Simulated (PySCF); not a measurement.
# Timings for C3H4ClO2: B3LYP and PBE0

C3H4ClO2 (SMILES C=C(Cl)C(O)=[OH+]) has 10 atoms, and is taken here with a charge of +1 and with spin multiplicity 1. A run at the PBE0-D3(BJ)/def2-TZVP level (216 basis functions) took 20 s in PySCF, on 1 thread of an Intel Xeon Platinum 8259CL (Cascade Lake).

Neighbour distances include: C–Cl 1.75 Å, C–O 1.27 to 1.28 Å, C–C 1.34 to 1.46 Å, O–H 0.98 to 0.99 Å. TDDFT calculation with polarisability, computed with PySCF 2.14.0 (with in-house routines). Settings: def2-SVPD (165 functions); density fitting. B3LYP (6 singlets) took 20 s on 1 thread of an Intel Xeon Platinum 8259CL (Cascade Lake). Result: lowest singlet excitation 4.38 eV, HOMO–LUMO gap 4.75 eV.

The geometry is the same as above. Single point, computed with PySCF 2.14.0 (with in-house routines). Settings: def2-TZVP (216 functions); density fitting. PBE0-D3(BJ) took 20 s on 1 thread of an Intel Xeon Platinum 8259CL (Cascade Lake). Result: energy −726.76307 hartree, HOMO–LUMO gap 5.26 eV.

Each time is the wall time of a single run on a host shared with other jobs, which makes it rough. Results belong to these settings; their convergence is not shown here.
